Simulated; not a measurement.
# What HF and r²SCAN cost for C2H5FMg

C2H5FMg has 9 atoms, and is taken here as neutral and with spin multiplicity 1. A run at the r²SCAN-D4/def2-SVP level (85 basis functions) needed 1.1 s, on 2 threads of an Arm Neoverse V2.

Neighbour distances include: Mg–F 1.93 Å, Mg–C 2.07 Å, C–F 1.55 Å, C–C 1.51 Å. Single points, computed with an electronic-structure code. Each run used 2 threads of an Arm Neoverse V2.

| Method | Basis | Energy (hartree) | Wall time | Notes |
| --- | --- | --- | --- | --- |
| r²SCAN-D4 | def2-SVP (85 functions) | −378.76770 | 1.1 s | no search from other starts |
| HF | STO-3G (29 functions) | −372.84265 | 0.10 s |  |

No cost ratio is given, since the runs differ in settings.

The r²SCAN-D4/def2-SVP run was launched with `dft run input.yaml --threads 2 --pin off --max-ram 4350MiB --events-out events.jsonl --progress --plain --runs-dir runs`.

Each time is the wall time of a single run on a host shared with other jobs, which makes it rough. The program was a development build of December 2026, and later builds may differ in speed. Unless noted, its times include a search for a lower state from other starts. The results hold for the settings shown, and need not be converged.
